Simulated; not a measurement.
How long does CCSD(T) take for C4H8OSi?

C4H8OSi (SMILES C=CC1([SiH3])CO1) has 14 atoms, and is taken here as neutral and with spin multiplicity 1. A run at the CCSD(T)/def2-SVP level (128 basis functions) took 11 s, on 2 threads of an Intel Xeon 6975P-C (Granite Rapids). Every run below took under a minute.

Neighbour distances include: Si–C 1.90 Å, C–O 1.41 to 1.44 Å, C–C 1.34 to 1.49 Å, Si–H 1.49 to 1.50 Å. Single points, computed with an electronic-structure code. Hardware for each run: 2 threads of an Intel Xeon 6975P-C (Granite Rapids).

Method   Basis                       Energy (hartree)  Correlation energy (hartree)  Wall time  Notes
MP2      def2-TZVPP (309 functions)  −520.95892        −1.01553                      8.4 s      10 frozen orbitals
CCSD(T)  def2-SVP (128 functions)    −520.49291        −0.91564                      11 s       10 frozen orbitals

No cost ratio is given, since the runs differ in settings.

Another geometry was used too. Neighbour distances include: Si–C 1.90 Å, C–O 1.39 to 1.42 Å, C–C 1.32 to 1.48 Å, Si–H 1.46 to 1.47 Å. Single point, run with an electronic-structure code. Settings: def2-SVP (128 functions); no search from other starts. r²SCAN-D4 took 1.4 s on 2 threads of an Intel Xeon 6975P-C (Granite Rapids). Result: energy −521.44781 hartree, HOMO–LUMO gap 5.51 eV.

The CCSD(T)/def2-SVP run was launched with:
    dft run input.yaml --threads 2 --pin off --max-ram 5220MiB --events-out events.jsonl --progress --plain --runs-dir runs

Times are wall-clock times, each measured once on a host shared with other jobs, which makes it rough. The program was a development build of December 2026, and later builds may differ in speed. Unless noted, its times include a search for a lower state from other starts. Results belong to these settings; their convergence is not shown here.
